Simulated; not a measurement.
# BSi2NH7Cl3 at 12 levels of theory: results, times and hardware

BSi2NH7Cl3 has 14 atoms, and is taken here as neutral and with spin multiplicity 1. A run at the CCSD(T)/def2-TZVPP level (370 basis functions) finished in 14 s, on one NVIDIA H100 GPU and 4 threads of an AMD EPYC 7R13 (Zen 3). Every run below took under a minute.

Neighbour distances include: B–Cl 1.76 Å, Si–N 1.78 Å, B–N 1.41 Å, Cl–H 1.29 Å. No bond of normal length joins BSi2NH6Cl2 and HCl, which come within 2.28 Å. The geometry need not be a minimum. Single points, run with an electronic-structure code.

| Method | Basis | Energy (hartree) | Correlation energy (hartree) | HOMO–LUMO gap (eV) | Wall time | Hardware | Notes |
| --- | --- | --- | --- | --- | --- | --- | --- |
| BLYP-D4 | def2-TZVPP (370 functions) | −2043.63106 | – | – | 3.7 s | 1 × NVIDIA H100 + 4 threads, AMD EPYC 7R13 (Zen 3) |  |
| PBE-D4 | def2-TZVPP (370 functions) | −2042.68631 | – | – | 3.0 s | 1 × NVIDIA H100 + 4 threads, AMD EPYC 7R13 (Zen 3) |  |
| B97M-V | def2-TZVPP (370 functions) | −2043.15858 | – | – | 6.5 s | 1 × NVIDIA H100 + 4 threads, AMD EPYC 7R13 (Zen 3) |  |
| r²SCAN-D4 | def2-TZVPP (370 functions) | −2043.47083 | – | – | 5.5 s | 1 × NVIDIA H100 + 4 threads, AMD EPYC 7R13 (Zen 3) |  |
| HF | STO-3G (62 functions) | −2017.30528 | – | – | 0.35 s | 4 threads, AMD EPYC 7R13 (Zen 3) |  |
| B3LYP-D4 | def2-TZVPP (370 functions) | −2043.78075 | – | – | 3.7 s | 1 × NVIDIA H100 + 4 threads, AMD EPYC 7R13 (Zen 3) |  |
| PBE0-D4 | def2-TZVPP (370 functions) | −2042.86961 | – | 7.76 | 5.5 s | 1 × NVIDIA H100 + 4 threads, AMD EPYC 7R13 (Zen 3) |  |
| ωB97M-V | def2-TZVPP (370 functions) | −2043.50985 | – | – | 5.5 s | 1 × NVIDIA H100 + 4 threads, AMD EPYC 7R13 (Zen 3) |  |
| B2PLYP | def2-TZVPP (370 functions) | −2042.95624 | – | – | 4.9 s | 1 × NVIDIA H100 + 4 threads, AMD EPYC 7R13 (Zen 3) | 27 frozen orbitals |
| MP2 | def2-QZVPP (674 functions) | −2041.14677 | −1.24719 | – | 8.0 s | 1 × NVIDIA H100 + 4 threads, AMD EPYC 7R13 (Zen 3) | 27 frozen orbitals |
| RPA@PBE | def2-TZVPP (370 functions) | −2041.70870 | −1.96299 | – | 6.5 s | 1 × NVIDIA H100 + 4 threads, AMD EPYC 7R13 (Zen 3) | 27 frozen orbitals |
| CCSD(T) | def2-TZVPP (370 functions) | −2041.13063 | −1.29124 | – | 14 s | 1 × NVIDIA H100 + 4 threads, AMD EPYC 7R13 (Zen 3) | 27 frozen orbitals |

No ratio to PBE-D4/def2-TZVPP is drawn for the higher levels, because of different settings or a GPU on a shared host.

The CCSD(T)/def2-TZVPP run was launched with `dft run in.yaml --threads 4 --pin off --events-out ev --progress --plain --max-ram 66560MiB --backend cuda --devices 0, --max-vram 37GiB`.

Each time is the wall time of a single run on a shared host, where other jobs can slow it. Other jobs may have used the GPU too. The times of the program are those of a development build of December 2026. Unless noted, its times include a search for a lower state from other starts. Results belong to these settings; their convergence is not shown here.
